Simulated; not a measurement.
# How long does r²SCAN take for C2HF?

C2HF (SMILES F.[C][C]) has 4 atoms, and is taken here as neutral and with spin multiplicity 1. A run at the r²SCAN-D4/def2-SVP level (47 basis functions) took 2.3 s, on 1 thread of an AMD EPYC (Zen 3). Every run below took under ten seconds.

Neighbour distances: C–C 1.16 Å, F–H 0.94 Å. No bond of normal length joins C2 and HF, which come within 1.99 Å. Single points, computed with an electronic-structure code. Each one ran with 1 thread of an AMD EPYC (Zen 3).

| Method | Basis | Energy (hartree) | Wall time | Notes |
| --- | --- | --- | --- | --- |
| r²SCAN-D4 | def2-SVP (47 functions) | −176.06945 | 2.3 s | no search from other starts |
| HF | STO-3G (16 functions) | −172.98054 | 0.71 s |  |

No cost ratio is given, since the runs differ in settings. A busy host probably lengthened the run of r²SCAN-D4/def2-SVP.

The r²SCAN-D4/def2-SVP run was launched with `dft run input.yaml --threads 1 --pin off --max-ram 2610MiB --events-out events.jsonl --progress --plain --runs-dir runs`.

Times are wall-clock times, each measured once on a host shared with other jobs, which makes it rough. The times of the program are those of a development build of December 2026. Unless noted, its times include a search for a lower state from other starts. Results belong to these settings; their convergence is not shown here.
